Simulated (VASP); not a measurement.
# How long does r²SCAN take for Rb2InBiF6?

The system is a crystal of composition Rb2InBiF6. A run at the r²SCAN level (10 atoms, 3×3×3 k mesh) finished in 11 min in VASP, with 1 MPI rank on an Intel Xeon Platinum 8259CL (Cascade Lake).

Cell: 10 atoms, space group Fm-3m, edges of 6.896 Å, angles of 60°, 23.18 Å³ per atom. Single points with forces, stress and fields on a grid, computed with VASP 6.6.1. Settings: no spin polarisation.
- PBE (plane waves to 520 eV with PAW (Bi_d, F, In_d, Rb_sv); 4×4×4 mesh): 6.9 min with 1 MPI rank on an Intel Xeon Platinum 8488C (Sapphire Rapids); gap 2.31 eV, pressure 0.0 GPa, largest force 0.024 eV/Å
- PBEsol (plane waves to 600 eV with PAW (Bi_d, F, In_d, Rb_sv); 4×4×4 mesh): 3.1 min with 1 MPI rank on an Intel Xeon; gap 2.25 eV, pressure −1.9 GPa, largest force 0.090 eV/Å
- r²SCAN (plane waves to 520 eV with PAW (Bi_d, F, In_d, Rb_sv); 3×3×3 mesh): 11 min with 1 MPI rank on an Intel Xeon Platinum 8259CL (Cascade Lake); gap 2.60 eV, pressure −1.7 GPa, largest force 0.102 eV/Å

No ratio to PBE is drawn for r²SCAN, since the runs differ in hardware and settings. The time of r²SCAN includes a first step with PBE, which took 97 s.

Each step of the r²SCAN run was launched with `mpirun -np 1 vasp_std > vasp.out`.

Each time is the wall time of a single run on a host shared with other jobs, which makes it rough. Gaps are read on the k mesh, which can miss the band edges. The results hold for the settings shown, and need not be converged.
